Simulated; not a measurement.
# The cost of calculations on CH9AlGaNO

CH9AlGaNO (SMILES [CH3][GaH-]([NH3+])[O][AlH2]) has 14 atoms, and is taken here as neutral and with spin multiplicity 1. A run at the r²SCAN-D4/def2-SVP level (137 basis functions) needed 4.5 s, on 2 threads of an Intel Xeon at 2.5 GHz (Skylake/Cascade Lake).

Neighbour distances include: Ga–O 1.82 Å, Ga–N 2.22 Å, Ga–C 2.02 Å, Al–O 1.65 Å. Single points, computed with an electronic-structure code. Hardware for each run: 2 threads of an Intel Xeon at 2.5 GHz (Skylake/Cascade Lake).
- r²SCAN-D4 (def2-SVP, 137 functions; no search from other starts): 4.5 s; energy −2340.28789 hartree
- HF (STO-3G, 51 functions): 0.91 s; energy −2310.17907 hartree

No ratio is drawn from the two times, since the runs differ in settings.

The r²SCAN-D4/def2-SVP run was launched with `dft run input.yaml --threads 2 --pin off --max-ram 4350MiB --events-out events.jsonl --progress --plain --runs-dir runs`.

Times are wall-clock times, each measured once on a host shared with other jobs, which makes it rough. The program was a development build of December 2026, and later builds may differ in speed. Unless noted, its times include a search for a lower state from other starts. The results hold for the settings shown, and need not be converged.
